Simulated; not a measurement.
# Timings for Al6Sn: PBE, PBE0 and more

Al6Sn has 7 atoms, and is taken here as neutral and with spin multiplicity 3, which need not be its ground state. A run at the PBE0-D4/def2-TZVP level (272 basis functions) finished in 65 s, on 4 threads of an Intel Xeon 6975P-C (Granite Rapids).

Neighbour distances: Al–Sn 2.79 Å, Al–Al 2.58 to 2.84 Å. Single points, computed with an electronic-structure code. Settings: def2-TZVP (272 functions); unrestricted; no search from other starts; core potential. Each one ran with 4 threads of an Intel Xeon 6975P-C (Granite Rapids).

| Method | Energy (hartree) | Wall time | Notes |
| --- | --- | --- | --- |
| PBE-D4 | −1668.20079 | 12 s | started from an earlier run |
| r²SCAN-D4 | −1668.89760 | 31 s | started from an earlier run |
| PBE0-D4 | −1668.31425 | 65 s |  |

No ratio to PBE-D4 is drawn for r²SCAN-D4 or PBE0-D4, because of different settings or a start from an earlier run.

The PBE0-D4 run was launched with `dft run in.yaml --threads 4 --pin off --events-out ev --progress --plain --max-ram 4787MiB`.

Each time is the wall time of a single run on a host shared with other jobs, which makes it rough. The program was a development build of December 2026, and later builds may differ in speed. The results hold for the settings shown, and need not be converged.
